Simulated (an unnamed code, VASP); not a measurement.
# TlAlS3: results and run times by method

The system is a crystal of composition TlAlS3. A relaxation of cell and atoms at the r²SCAN+rVV10 level (10 atoms, 6×4×4 k mesh) needed 2.7 min in the unnamed code, on 4 threads of an Arm Neoverse V1.

Starting cell: 10 atoms, space group R-3, edges of 6.352, 6.352 and 6.859 Å, angles of 90°, 117.6° and 120°, 20.25 Å³ per atom. Relaxation of cell and atoms, run with the unnamed code. Further output: fields on a grid. Settings: plane waves to 500 eV with PAW; a 6×4×4 k mesh; no spin polarisation. r²SCAN+rVV10 took 2.7 min on 4 threads of an Arm Neoverse V1. Result: relaxed volume 20.37 Å³/atom, gap 0.76 eV.

The cell is the same as at the start above. Single point with forces and stress, run with VASP 6.6.1. Settings: plane waves to 500 eV with PAW (Al, S, Tl_d); a 4×4×4 k mesh; no spin polarisation; PBEsol. Result: gap 0.37 eV, pressure 0.0 GPa, largest force 0.016 eV/Å.

The r²SCAN+rVV10 run was launched with `dft run input.yaml --threads 4 --pin off --max-ram 4608MiB --backend cpu --events-out ev --progress --plain --runs-dir out`.

Times are wall-clock times, each measured once on a host shared with other jobs, which makes it rough. The unnamed code was a development build of December 2026, and later builds may differ in speed. Gaps are read on the k mesh, which can miss the band edges. The results hold for the settings shown, and need not be converged.
